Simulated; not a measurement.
# The cost of calculations on CHFOS

CHFOS (SMILES O=C(F)S) has 5 atoms, and is taken here as neutral and with spin multiplicity 1. A run at the CCSD(T)/def2-TZVPP level (149 basis functions) needed 48 s, on 1 thread of an Arm Neoverse V1.

Neighbour distances: C–S 1.78 Å, C–F 1.35 Å, C–O 1.19 Å, S–H 1.35 Å. Single points, computed with an electronic-structure code. Each run used 1 thread of an Arm Neoverse V1.

| Method | Basis | Energy (hartree) | Correlation energy (hartree) | HOMO–LUMO gap (eV) | Dipole (D) | Wall time | Notes |
| --- | --- | --- | --- | --- | --- | --- | --- |
| PBE0 | def2-TZVPD (172 functions) | −611.72212 | – | 7.71 | 2.67 | 6.6 s | also forces |
| CCSD(T) | def2-TZVPP (149 functions) | −611.24498 | −0.85641 | – | – | 48 s | 8 frozen orbitals |

No ratio is drawn from the two times, since the runs differ in settings.

Another geometry was used too. Neighbour distances: C–S 1.75 Å, C–F 1.35 Å, C–O 1.17 Å, S–H 1.34 Å. Single point, run with an electronic-structure code. Settings: def2-SVP (65 functions); no search from other starts. r²SCAN-D4 took 1.7 s on 1 thread of an Arm Neoverse V1. Result: energy −611.55757 hartree.

The CCSD(T)/def2-TZVPP run was launched with `dft run input.yaml --threads 1 --pin off --max-ram 2610MiB --events-out events.jsonl --progress --plain --runs-dir runs`.

Times are wall-clock times, each measured once on a host shared with other jobs, which makes it rough. The program was a development build of December 2026, and later builds may differ in speed. Unless noted, its times include a search for a lower state from other starts. Results belong to these settings; their convergence is not shown here.
